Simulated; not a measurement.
# BaMg2Bi2: results and run times by method

The system is a crystal of composition BaMg2Bi2. A relaxation of cell and atoms at the r²SCAN level (5 atoms, 9×9×4 k mesh) took 83 s, on 1 thread of an Arm Neoverse V2.

Starting cell: 5 atoms, space group P-3m1, edges of 4.898, 4.898 and 8.332 Å, angles of 90°, 90° and 120°, 34.63 Å³ per atom. Relaxations of cell and atoms, computed with an electronic-structure code. Settings: a 9×9×4 k mesh; no spin polarisation.

| Method | Basis | Relaxed volume (Å³/atom) | Gap (eV) | Wall time | Hardware |
| --- | --- | --- | --- | --- | --- |
| PBE | PAW, 420 eV | 34.87 | 0.48 | 69 s | 1 thread, Arm Neoverse V1 |
| r²SCAN | PAW, 500 eV | 34.29 | 1.08 | 83 s | 1 thread, Arm Neoverse V2 |

No ratio is drawn from the two times, since the runs differ in hardware and settings.

The r²SCAN run was launched with `dft run input.yaml --threads 1 --pin off --max-ram 2560MiB --backend cpu --events-out ev --progress --plain --runs-dir out`.

Times are wall-clock times, each measured once on a host shared with other jobs, which makes it rough. The program was a development build of December 2026, and later builds may differ in speed. Gaps are read on the k mesh, which can miss the band edges. Results belong to these settings; their convergence is not shown here.
